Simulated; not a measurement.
The cost of calculations on Mo18PS35

The system is a supercell of composition Mo18PS35 with a charge of −1 per cell. A run at the HSE06 level (54 atoms, 1×1×1 shifted k mesh) finished in 39 s, on one NVIDIA H100 GPU and 2 threads of an AMD EPYC 7R13 (Zen 3), building on an earlier run. Every run below took under a minute.

Cell: 54 atoms, edges of 9.367, 9.367 and 12.083 Å, angles of 90°, 90° and 120°, 17.00 Å³ per atom. Single points with forces, computed with an electronic-structure code. Settings: a 1×1×1 shifted k mesh; no spin polarisation. Hardware for each run: one NVIDIA H100 GPU and 2 threads of an AMD EPYC 7R13 (Zen 3).

Method  Basis                         Gap (eV)  Largest force (eV/Å)  Wall time  Notes
PBE     PAW (an earlier set), 550 eV  1.38      0.011                 15 s
r²SCAN  PAW (an earlier set), 500 eV  1.51      0.320                 6.4 s
HSE06   PAW (an earlier set), 420 eV  –         0.593                 39 s       started from an earlier run; also populations and analysis of states

No ratio to PBE is drawn for r²SCAN or HSE06, since the runs differ in settings. At one k point in this cell, the results of HSE06 may be off.

Each time is the wall time of a single run on a host shared with other jobs, which makes it rough. Other jobs may have used the GPU too. The times of the program are those of a development build of December 2026. Gaps lie between the cell's highest filled and lowest empty level on the k mesh. The 1×1×1 mesh is coarse, and a denser one would cost more. The results hold for the settings shown, and need not be converged.
